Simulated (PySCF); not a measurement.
# Timings for C11H8O: PBE and PBE0

C11H8O (SMILES C#CC#Cc1ccc(OC)cc1) has 20 atoms, and is taken here as neutral and with spin multiplicity 1. An NMR calculation at the PBE0/pcSseg-1 level (244 basis functions) took 45 s in PySCF, on 1 thread of an Arm Neoverse V1. Every run below took under five minutes.

Neighbour distances: C–O 1.34 to 1.40 Å, C–C 1.22 to 1.42 Å, C–H 1.07 to 1.10 Å. NMR calculations, computed with PySCF 2.14.0 (with in-house routines). Settings: density fitting. Each one ran with 1 thread of an Arm Neoverse V1.

| Method | Basis | Mean C shielding (ppm) | Mean H shielding (ppm) | HOMO–LUMO gap (eV) | Wall time | Notes |
| --- | --- | --- | --- | --- | --- | --- |
| PBE | pcSseg-2 (544 functions) | 71.7 | 25.88 | 3.18 | 4.2 min |  |
| PBE0 | pcSseg-1 (244 functions) | 77.9 | 25.65 | 4.84 | 45 s | continuum solvent, methanol |

No cost ratio is given, since the runs differ in settings.

Times are wall-clock times, each measured once on a shared host, where other jobs can slow it. Results belong to these settings; their convergence is not shown here.
